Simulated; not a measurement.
# C2H3ClF2: results and run times by method

C2H3ClF2 (SMILES FC(F)CCl) has 8 atoms, and is taken here as neutral and with spin multiplicity 1. A run at the MP2/def2-TZVPP level (208 basis functions) finished in 19 s, on 1 thread of an AMD EPYC (Zen 3). Every run below took under a minute.

Neighbour distances: C–Cl 1.81 Å, C–F 1.37 to 1.38 Å, C–C 1.53 Å, C–H 1.11 Å. Single points, computed with an electronic-structure code. Each one ran with 1 thread of an AMD EPYC (Zen 3).

| Method | Basis | Energy (hartree) | Correlation energy (hartree) | HOMO–LUMO gap (eV) | Dipole (D) | Wall time | Notes |
| --- | --- | --- | --- | --- | --- | --- | --- |
| PBE0 | def2-TZVPD (227 functions) | −737.60391 | – | 8.71 | 1.53 | 30 s | also forces |
| MP2 | def2-TZVPP (208 functions) | −737.01010 | −1.02206 | – | – | 19 s | 9 frozen orbitals |
| CCSD(T) | def2-SVP (89 functions) | −736.32182 | −0.83240 | – | – | 26 s | 9 frozen orbitals |

No ratio to PBE0/def2-TZVPD is drawn for MP2/def2-TZVPP or CCSD(T)/def2-SVP, since the runs differ in settings.

Another geometry was used too. Neighbour distances: C–Cl 1.79 Å, C–F 1.35 Å, C–C 1.52 Å, C–H 1.09 to 1.10 Å. Single point, computed with an electronic-structure code. Settings: def2-SVP (89 functions); no search from other starts. r²SCAN-D4 took 6.3 s on 1 thread of an AMD EPYC (Zen 3). Result: energy −737.38086 hartree.

The MP2/def2-TZVPP run was launched with `dft run input.yaml --threads 1 --pin off --max-ram 2610MiB --events-out events.jsonl --progress --plain --runs-dir runs`.

Times are wall-clock times, each measured once on a host shared with other jobs, which makes it rough. The program was a development build of December 2026, and later builds may differ in speed. Unless noted, its times include a search for a lower state from other starts. The results hold for the settings shown, and need not be converged.
